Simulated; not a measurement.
What r²SCAN and B97 cost for C3H5FSi

C3H5FSi (SMILES FCC#C[SiH3]) has 10 atoms, and is taken here as neutral and with spin multiplicity 3, which need not be its ground state. A run at the B97/cc-pVTZ level (224 basis functions) finished in 2.4 min, on 4 threads of an Intel Xeon Platinum 8559C (Emerald Rapids). Every run below took under five minutes.

Neighbour distances include: Si–C 1.82 Å, C–F 1.38 Å, C–C 1.21 to 1.45 Å, Si–H 1.48 Å. Single point with forces, run with an electronic-structure code. Settings: cc-pVTZ (224 functions); unrestricted. B97 took 2.4 min on 4 threads of an Intel Xeon Platinum 8559C (Emerald Rapids). Result: energy −506.38050 hartree, dipole 1.60 D.

Another geometry was used too. Neighbour distances include: Si–C 1.85 Å, C–F 1.38 Å, C–C 1.20 to 1.45 Å, Si–H 1.46 Å. Single point, computed with an electronic-structure code. Settings: def2-SVP (99 functions); unrestricted; no search from other starts. r²SCAN-D4 took 22 s on 2 threads of an Intel Xeon at 2.5 GHz (Skylake/Cascade Lake). Result: energy −506.00207 hartree.

The B97/cc-pVTZ run was launched with:
    dft run in.yaml --threads 4 --pin off --events-out ev --progress --plain --max-ram 10444MiB

Times are wall-clock times, each measured once on a shared host, where other jobs can slow it. The program was a development build of December 2026, and later builds may differ in speed. Unless noted, its times include a search for a lower state from other starts. The results hold for the settings shown, and need not be converged.
